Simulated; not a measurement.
# What PBEsol and r²SCAN cost for EuSi2N2O2

The system is a periodic cell of composition EuSi2N2O2. A run at the r²SCAN level (28 atoms, 4×3×3 k mesh) needed 76 s, on 8 threads of an Intel Xeon Platinum 8581C (Emerald Rapids). Every run below took under ten minutes.

Cell: 28 atoms, space group P1, edges of 7.130, 7.315 and 7.331 Å, angles of 88.8°, 84.8° and 76°, 13.20 Å³ per atom. Single points with forces, stress and field gradients, run with an electronic-structure code. Settings: a 4×3×3 k mesh; spin-polarised. Each one ran with 8 threads of an Intel Xeon Platinum 8581C (Emerald Rapids).
- PBEsol (plane waves to 460 eV with PAW with unfrozen cores): 6.3 min; gap 0.24 eV, pressure −3.5 GPa, largest force 0.117 eV/Å, net moment 28.00 μB
- r²SCAN (plane waves to 500 eV with PAW (an earlier set); also populations): 76 s; gap 0.60 eV, pressure −3.9 GPa, largest force 0.408 eV/Å, net moment 28.00 μB

No ratio is drawn from the two times, since the runs differ in settings.

The r²SCAN run was launched with `dft run input.yaml --threads 8 --pin off --max-ram 20480MiB --backend cpu --events-out ev --progress --plain --runs-dir out`.

Times are wall-clock times, each measured once on a shared host, where other jobs can slow it. The program was a development build of December 2026, and later builds may differ in speed. With spin, its times can include a search for a lower state. Gaps are read on the k mesh, which can miss the band edges. Some runs may not have reached the lowest state. The results hold for the settings shown, and need not be converged.
